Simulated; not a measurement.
# What r²SCAN and CCSD(T) cost for BSi2H5OF

BSi2H5OF (SMILES F[SiH2]OB[SiH2]) has 10 atoms, and is taken here as neutral and with spin multiplicity 2. A run at the CCSD(T)/def2-SVP level (103 basis functions) needed 30 s, on 2 threads of an Arm Neoverse V2.

Neighbour distances include: Si–F 1.61 Å, Si–O 1.66 Å, B–Si 1.98 Å, B–O 1.37 Å. Single points, run with an electronic-structure code. Settings: unrestricted. Each one ran with 2 threads of an Arm Neoverse V2.

| Method | Basis | Energy (hartree) | Correlation energy (hartree) | Dipole (D) | Wall time | Notes |
| --- | --- | --- | --- | --- | --- | --- |
| PBE0 | def2-TZVPD (248 functions) | −781.64309 | – | 1.22 | 17 s | also forces |
| MP2 | def2-TZVPP (247 functions) | −780.78913 | −0.80522 | – | 9.6 s | 13 frozen orbitals |
| CCSD(T) | def2-SVP (103 functions) | −780.21147 | −0.69310 | – | 30 s | 13 frozen orbitals |

No ratio to PBE0/def2-TZVPD is drawn for MP2/def2-TZVPP or CCSD(T)/def2-SVP, since the runs differ in settings.

Another geometry was used too. Neighbour distances include: Si–F 1.61 Å, Si–O 1.59 Å, B–Si 1.90 Å, B–O 1.36 Å. Single point, computed with an electronic-structure code. Settings: def2-SVP (103 functions); unrestricted; no search from other starts. r²SCAN-D4 took 3.9 s on 2 threads of an Arm Neoverse V2. Result: energy −781.48917 hartree.

The CCSD(T)/def2-SVP run was launched with `dft run input.yaml --threads 2 --pin off --max-ram 4350MiB --events-out events.jsonl --progress --plain --runs-dir runs`.

Times are wall-clock times, each measured once on a host shared with other jobs, which makes it rough. The program was a development build of December 2026, and later builds may differ in speed. Unless noted, its times include a search for a lower state from other starts. The results hold for the settings shown, and need not be converged.
